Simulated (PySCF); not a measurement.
The cost of calculations on C5H7F3S

C5H7F3S (SMILES CC(S)CC(F)=C(F)F) has 16 atoms, and is taken here as neutral and with spin multiplicity 1. An NMR calculation at the PBE0/pcSseg-1 level (195 basis functions) needed 32 s in PySCF, on 1 thread of an Intel Xeon Platinum 8488C (Sapphire Rapids). Every run below took under a minute.

Neighbour distances include: C–S 1.83 Å, C–F 1.32 to 1.35 Å, C–C 1.33 to 1.54 Å, S–H 1.33 Å. NMR calculations, run with PySCF 2.14.0 (with in-house routines). Settings: density fitting. Each one ran with 1 thread of an Intel Xeon Platinum 8488C (Sapphire Rapids).

Method  Basis                     Mean C shielding (ppm)  Mean H shielding (ppm)  HOMO–LUMO gap (eV)  Wall time  Notes
HSE06   cc-pVDZ (165 functions)   118.8                   29.87                   6.42                43 s
PBE0    pcSseg-1 (195 functions)  103.8                   29.72                   7.11                32 s       also field gradients

No cost ratio is given, since the runs differ in settings.

Times are wall-clock times, each measured once on a shared host, where other jobs can slow it. Results belong to these settings; their convergence is not shown here.
